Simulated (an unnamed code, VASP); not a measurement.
# What PBE and G₀W₀@PBE cost for P

The system is a crystal of composition P. A run at the G₀W₀@PBE level (4 atoms, 4×4×3 k mesh) needed 3.5 min in the unnamed code, on 4 threads of an Intel Xeon 6975P-C (Granite Rapids).

Cell: 4 atoms, space group Cmce, edges of 5.708, 5.708 and 4.544 Å, angles of 90°, 90° and 146.4°, 20.46 Å³ per atom. Single points, computed with the unnamed code. Settings: no spin polarisation.

| Method | Basis | k mesh | Gap (eV) | Pressure (GPa) | Largest force (eV/Å) | Wall time | Hardware | Notes |
| --- | --- | --- | --- | --- | --- | --- | --- | --- |
| PBE | PAW, 420 eV | 5×5×4 | 0.44 | 2.1 | 0.332 | 1.1 s | 2 threads, Arm Neoverse V2 | also forces and stress |
| r²SCAN | PAW, 500 eV | 8×8×6 | 0.23 | 0.7 | 0.090 | 14 s | 2 threads, Arm Neoverse V2 | also forces, stress and bands on a path |
| HF | PAW, 420 eV | 5×5×4 | 6.49 | 3.6 | 0.440 | 5.9 min | 2 threads, Arm Neoverse V2 | also forces, stress and bands on a path |
| B3LYP | PAW, 420 eV | 4×4×3 | 1.22 | 4.0 | 0.121 | 7.7 min | 2 threads, Intel Xeon at 2.5 GHz (Skylake/Cascade Lake) | also forces, stress and bands on a path |
| HSE06 | PAW, 420 eV | 6×6×4 | 0.67 | −0.1 | 0.148 | 58 s | 1 × NVIDIA H100 + 2 threads, AMD EPYC 7R13 (Zen 3) | also forces, stress and bands on a path |
| PBE0 | PAW, 420 eV | 5×5×4 | 1.68 | −0.2 | 0.145 | 4.7 min | 2 threads, Intel Xeon at 2.8 GHz (Skylake/Cascade Lake) | also forces, stress and bands on a path |
| PBEsol0 | PAW, 420 eV | 5×5×4 | 1.60 | −1.9 | 0.161 | 25 s | 2 threads, Arm Neoverse V2 | also forces and stress |
| G₀W₀@PBE | PAW, 500 eV | 4×4×3 | 0.68 | – | – | 3.5 min | 4 threads, Intel Xeon 6975P-C (Granite Rapids) | 511 empty bands; screening to 300 eV; contour deformation |

At the same numerical settings on the same kind of machine, PBEsol0 took about 23 times as long as PBE. No ratio to PBE is drawn for the other higher levels, since the runs differ in hardware or settings. From PBE to PBE0 the gap goes from 0.44 to 1.68 eV. The 0.68 eV of G₀W₀@PBE is a quasiparticle gap; its starting point has 0.09 eV.

The starting cell is the same as above. Relaxations of cell and atoms, computed with the unnamed code. Settings: no spin polarisation.

| Method | Basis | k mesh | Relaxed volume (Å³/atom) | Gap (eV) | Wall time | Hardware |
| --- | --- | --- | --- | --- | --- | --- |
| PBE | PAW, 420 eV | 8×8×6 | 21.25 | 0.12 | 19 s | 2 threads, Arm Neoverse V2 |
| r²SCAN-D3(BJ) | PAW, 500 eV | 8×8×6 | 19.41 | 0.05 | 1.9 min | 2 threads, Intel Xeon at 2.5 GHz (Skylake/Cascade Lake) |
| PBE0 | PAW, 420 eV | 4×4×3 | 20.54 | 1.42 | 76 s | 2 threads, Arm Neoverse V2 |

No ratio to PBE is drawn for r²SCAN-D3(BJ) or PBE0, since the runs differ in hardware or settings.

The cell is the same as at the start above. Single points, run with VASP 6.6.1. Settings: no spin polarisation.

| Method | Basis | k mesh | Gap (eV) | Pressure (GPa) | Largest force (eV/Å) | Hardware | Notes |
| --- | --- | --- | --- | --- | --- | --- | --- |
| LDA | PAW (P), 520 eV | 8×8×6 | 0.01 | −2.4 | 0.157 | 1 MPI rank, Intel Xeon 6975P-C (Granite Rapids) | also forces and stress |
| r²SCAN+rVV10 | PAW (P), 520 eV | 8×8×6 | 0.23 | −0.6 | 0.048 | 1 MPI rank, Intel Xeon 6975P-C (Granite Rapids) | also forces and stress |
| B3LYP | PAW (P), 520 eV | 4×4×3 | 1.26 | 3.5 | 0.072 | 1 MPI rank, AMD EPYC 7R43 (Zen 3) | also forces and stress |
| G₀W₀@PBE | PAW (P_GW), 500 eV | 4×4×2 | 0.47 | – | – | 4 MPI ranks, Intel Xeon 6975P-C (Granite Rapids) | 351 bands; screening to 150 eV; PRECFOCK = Fast |
| evGW₀@PBE | PAW (P_GW), 500 eV | 4×4×2 | 0.55 | – | – | 4 MPI ranks, Intel Xeon Platinum 8488C (Sapphire Rapids) | 351 bands; screening to 150 eV; 4 iterations; PRECFOCK = Fast |

From LDA to r²SCAN+rVV10 the gap goes from 0.01 to 0.23 eV. The 0.47 eV of G₀W₀@PBE is a quasiparticle gap; its starting point has 0.09 eV.

The G₀W₀@PBE (unnamed code) run was launched with `dft run input.yaml --threads 4 --pin off --max-ram 12288MiB --backend cpu --events-out ev --progress --plain --runs-dir out`.

Each time is the wall time of a single run on a shared host, where other jobs can slow it. Other jobs may have used the GPU too. The unnamed code was a development build of December 2026, and later builds may differ in speed. Gaps are read on the k mesh, which can miss the band edges. The results hold for the settings shown, and need not be converged.
